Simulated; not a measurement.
# What PBE and MP2 cost for Sb2P2

Sb2P2 has 4 atoms, and is taken here as neutral and with spin multiplicity 3, which need not be its ground state. A run at the MP2/STO-3G level (72 basis functions) took 5.0 s, on 4 threads of an Intel Xeon at 2.5 GHz.

Neighbour distances: Sb–Sb 2.81 Å, Sb–P 2.55 Å, P–P 2.24 Å. Single points, computed with an electronic-structure code. Settings: unrestricted; no search from other starts. Each one ran with 4 threads of an Intel Xeon at 2.5 GHz.
- PBE-D4 (def2-TZVP, 174 functions; core potential; started from an earlier run): 5.5 s; energy −1162.92977 hartree
- r²SCAN-D4 (def2-TZVP, 174 functions; core potential; started from an earlier run): 12 s; energy −1163.36956 hartree
- PBE0-D4 (def2-TZVP, 174 functions; core potential): 16 s; energy −1162.99608 hartree
- MP2 (STO-3G, 72 functions; 46 frozen orbitals): 5.0 s; energy −13176.64346 hartree, correlation energy −0.13767 hartree

No ratio to PBE-D4/def2-TZVP is drawn for r²SCAN-D4/def2-TZVP, PBE0-D4/def2-TZVP or MP2/STO-3G, because of different settings or a start from an earlier run. ⟨S²⟩ of the unrestricted determinant reaches 2.27, against 2.00 for a pure spin state.

The MP2/STO-3G run was launched with `dft run in.yaml --threads 4 --pin off --events-out ev --progress --plain --max-ram 3916MiB`.

Times are wall-clock times, each measured once on a shared host, where other jobs can slow it. The times of the program are those of a development build of December 2026. The results hold for the settings shown, and need not be converged.
